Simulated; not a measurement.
Timings for C4H7NOS: r²SCAN, CCSD(T) and more

C4H7NOS (SMILES NC(=O)C1CC1S) has 14 atoms, and is taken here as neutral and with spin multiplicity 1. A run at the CCSD(T)/def2-SVP level (137 basis functions) took 23 s, on 4 threads of an Arm Neoverse V1. Every run below took under a minute.

Neighbour distances include: C–S 1.80 Å, C–O 1.23 Å, C–N 1.36 Å, C–C 1.49 to 1.53 Å. Single points, run with an electronic-structure code. Hardware for each run: 4 threads of an Arm Neoverse V1.

Method   Basis                       Energy (hartree)  Correlation energy (hartree)  Wall time  Notes
MP2      def2-TZVPP (326 functions)  −683.77063        −1.27369                      7.8 s      11 frozen orbitals
CCSD(T)  def2-SVP (137 functions)    −683.14782        −1.11290                      23 s       11 frozen orbitals

No cost ratio is given, since the runs differ in settings.

Another geometry was used too. Neighbour distances include: C–S 1.81 Å, C–O 1.21 Å, C–N 1.35 Å, C–C 1.49 to 1.51 Å. Single point, computed with an electronic-structure code. Settings: def2-SVP (137 functions); no search from other starts. r²SCAN-D4 took 2.1 s on 4 threads of an Arm Neoverse V1. Result: energy −684.27304 hartree.

The CCSD(T)/def2-SVP run was launched with:
    dft run input.yaml --threads 4 --pin off --max-ram 7830MiB --events-out events.jsonl --progress --plain --runs-dir runs

Each time is the wall time of a single run on a shared host, where other jobs can slow it. The program was a development build of December 2026, and later builds may differ in speed. Unless noted, its times include a search for a lower state from other starts. The results hold for the settings shown, and need not be converged.
